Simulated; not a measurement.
# Timings for C5H3BrN2O: r²SCAN, CCSD(T) and more

C5H3BrN2O (SMILES O=Cc1cncc(Br)n1) has 12 atoms, and is taken here as neutral and with spin multiplicity 1. A run at the CCSD(T)/def2-SVP level (159 basis functions) needed 5.8 min, on 2 threads of an AMD EPYC (Zen 3).

Neighbour distances include: C–Br 1.90 Å, C–O 1.21 Å, C–N 1.31 to 1.34 Å, C–C 1.40 to 1.49 Å. Single points, computed with an electronic-structure code. Each one ran with 2 threads of an AMD EPYC (Zen 3).

| Method | Basis | Energy (hartree) | Correlation energy (hartree) | Wall time | Notes |
| --- | --- | --- | --- | --- | --- |
| MP2 | def2-TZVPP (338 functions) | −2949.03838 | −1.66335 | 77 s | 17 frozen orbitals |
| CCSD(T) | def2-SVP (159 functions) | −2948.07446 | −1.44394 | 5.8 min | 17 frozen orbitals |

No cost ratio is given, since the runs differ in settings.

Another geometry was used too. Neighbour distances include: C–Br 1.89 Å, C–O 1.20 Å, C–N 1.31 to 1.33 Å, C–C 1.40 to 1.48 Å. Single point, run with an electronic-structure code. Settings: def2-SVP (159 functions); no search from other starts. r²SCAN-D4 took 10 s on 2 threads of an AMD EPYC (Zen 3). Result: energy −2950.39389 hartree, HOMO–LUMO gap 2.83 eV.

The CCSD(T)/def2-SVP run was launched with `dft run input.yaml --threads 2 --pin off --max-ram 5220MiB --events-out events.jsonl --progress --plain --runs-dir runs`.

Each time is the wall time of a single run on a shared host, where other jobs can slow it. The program was a development build of December 2026, and later builds may differ in speed. Unless noted, its times include a search for a lower state from other starts. Results belong to these settings; their convergence is not shown here.
